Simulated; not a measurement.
# The cost of calculations on CuSiPF

CuSiPF (SMILES F[Si+]1[P][Cu-]1) has 4 atoms, and is taken here as neutral and with spin multiplicity 2. A run at the CCSD(T)/def2-SVP level (81 basis functions) needed 49 s, on 1 thread of an Intel Xeon at 2.7 GHz. Every run below took under five minutes.

Neighbour distances: Cu–P 2.24 Å, Cu–Si 2.34 Å, Si–P 2.15 Å, Si–F 1.66 Å. Single points, run with an electronic-structure code. Settings: unrestricted. Each one ran with 1 thread of an Intel Xeon at 2.7 GHz.
- PBE0 (def2-TZVPD, 174 functions; also forces): 27 s; energy −2370.71560 hartree, dipole 3.70 D
- MP2 (def2-TZVPP, 179 functions; 16 frozen orbitals): 2.8 min; energy −2369.46075 hartree, correlation energy −1.34233 hartree
- CCSD(T) (def2-SVP, 81 functions; 16 frozen orbitals): 49 s; energy −2368.30910 hartree, correlation energy −0.77370 hartree

No ratio to PBE0/def2-TZVPD is drawn for MP2/def2-TZVPP or CCSD(T)/def2-SVP, since the runs differ in settings. ⟨S²⟩ of the unrestricted determinant reaches 1.04, against 0.75 for a pure spin state. The T1 diagnostic reaches 0.049, so coupled cluster is less dependable here than usual.

Another geometry was used too. Neighbour distances: Cu–P 2.25 Å, Cu–Si 2.36 Å, Si–P 2.15 Å, Si–F 1.65 Å. Single point, computed with an electronic-structure code. Settings: def2-SVP (81 functions); unrestricted; no search from other starts. r²SCAN-D4 took 5.7 s on 1 thread of an Intel Xeon at 2.7 GHz. Result: energy −2370.61017 hartree.

The CCSD(T)/def2-SVP run was launched with `dft run input.yaml --threads 1 --pin off --max-ram 2610MiB --events-out events.jsonl --progress --plain --runs-dir runs`.

Times are wall-clock times, each measured once on a shared host, where other jobs can slow it. The program was a development build of December 2026, and later builds may differ in speed. Unless noted, its times include a search for a lower state from other starts. Results belong to these settings; their convergence is not shown here.
